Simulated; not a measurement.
# How long does CCSD(T) take for BSiH5OCl2?

BSiH5OCl2 has 10 atoms, and is taken here as neutral and with spin multiplicity 1. A run at the CCSD(T)/def2-TZVPP level (258 basis functions) finished in 63 s, on 8 threads of an Intel Xeon Platinum 8175M (Skylake).

Neighbour distances include: B–Cl 1.79 to 1.80 Å, B–Si 2.22 Å, B–O 1.55 Å, Si–H 1.48 to 1.49 Å. The geometry comes from a search for a transition state. Single points, run with an electronic-structure code. Hardware for each run: 8 threads of an Intel Xeon Platinum 8175M (Skylake).

| Method | Basis | Energy (hartree) | Correlation energy (hartree) | HOMO–LUMO gap (eV) | Wall time | Notes |
| --- | --- | --- | --- | --- | --- | --- |
| BLYP-D4 | def2-TZVPP (258 functions) | −1313.06156 | – | – | 1.6 s |  |
| PBE-D4 | def2-TZVPP (258 functions) | −1312.45048 | – | – | 1.6 s |  |
| B97M-V | def2-TZVPP (258 functions) | −1312.76349 | – | – | 5.5 s |  |
| r²SCAN-D4 | def2-TZVPP (258 functions) | −1312.95199 | – | – | 2.9 s |  |
| HF | STO-3G (42 functions) | −1295.86752 | – | – | 0.20 s |  |
| B3LYP-D4 | def2-TZVPP (258 functions) | −1313.15648 | – | – | 2.2 s |  |
| PBE0-D4 | def2-TZVPP (258 functions) | −1312.55496 | – | 6.74 | 2.5 s |  |
| ωB97M-V | def2-TZVPP (258 functions) | −1312.97388 | – | – | 6.0 s |  |
| PBE-QIDH | def2-TZVPP (258 functions) | −1312.28000 | – | – | 4.2 s | 17 frozen orbitals |
| MP2 | def2-QZVPP (474 functions) | −1311.48436 | −0.97596 | – | 15 s | 17 frozen orbitals |
| RPA@PBE | def2-TZVPP (258 functions) | −1311.89035 | −1.48743 | – | 3.5 s | 17 frozen orbitals |
| CCSD(T) | def2-TZVPP (258 functions) | −1311.46315 | −0.99346 | – | 63 s | 17 frozen orbitals |

On like hardware and at like settings, PBE-QIDH/def2-TZVPP took about 2.7 times as long as PBE-D4/def2-TZVPP, RPA@PBE/def2-TZVPP about 2.3 times and CCSD(T)/def2-TZVPP about 40 times. No ratio to PBE-D4/def2-TZVPP is drawn for MP2/def2-QZVPP, since the runs differ in settings.

The CCSD(T)/def2-TZVPP run was launched with `dft run in.yaml --threads 8 --pin off --events-out ev --progress --plain --max-ram 19148MiB`.

Each time is the wall time of a single run on a host shared with other jobs, which makes it rough. The program was a development build of December 2026, and later builds may differ in speed. Unless noted, its times include a search for a lower state from other starts. Results belong to these settings; their convergence is not shown here.
